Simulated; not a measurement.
# GaAlAs2 at 7 levels of theory: results, times and hardware

GaAlAs2 has 4 atoms, and is taken here as neutral and with spin multiplicity 3, which need not be its ground state. A run at the MP2/def2-TZVP level (181 basis functions) finished in 9.0 s, on 4 threads of an Arm Neoverse V2, building on an earlier run. Every run below took under a minute.

Neighbour distances: As–As 2.56 Å, Ga–As 2.54 Å, Al–As 2.41 Å. Single points, computed with an electronic-structure code. Settings: unrestricted; no search from other starts. Hardware for each run: 4 threads of an Arm Neoverse V2.

| Method | Basis | Energy (hartree) | Correlation energy (hartree) | Wall time | Notes |
| --- | --- | --- | --- | --- | --- |
| PBE-D4 | def2-TZVP (181 functions) | −6638.00807 | – | 4.1 s | started from an earlier run |
| r²SCAN-D4 | def2-TZVP (181 functions) | −6639.03179 | – | 12 s | started from an earlier run |
| HF | 6-31G (94 functions) | −6632.52239 | – | 2.5 s |  |
| B3LYP-D4 | def2-TZVP (181 functions) | −6639.24258 | – | 8.0 s | started from an earlier run |
| LC-ωPBE | def2-TZVP (181 functions) | −6638.09036 | – | 12 s | started from an earlier run |
| PBE0-D4 | def2-TZVP (181 functions) | −6638.18322 | – | 8.5 s | started from an earlier run |
| MP2 | def2-TZVP (181 functions) | −6634.37958 | −0.77487 | 9.0 s | 32 frozen orbitals; started from an earlier run |

No ratio to PBE-D4/def2-TZVP is drawn for the higher levels, because of a start from an earlier run.

The MP2/def2-TZVP run was launched with `dft run in.yaml --threads 4 --pin off --events-out ev --progress --plain --max-ram 4787MiB`.

Each time is the wall time of a single run on a shared host, where other jobs can slow it. The times of the program are those of a development build of December 2026. Results belong to these settings; their convergence is not shown here.
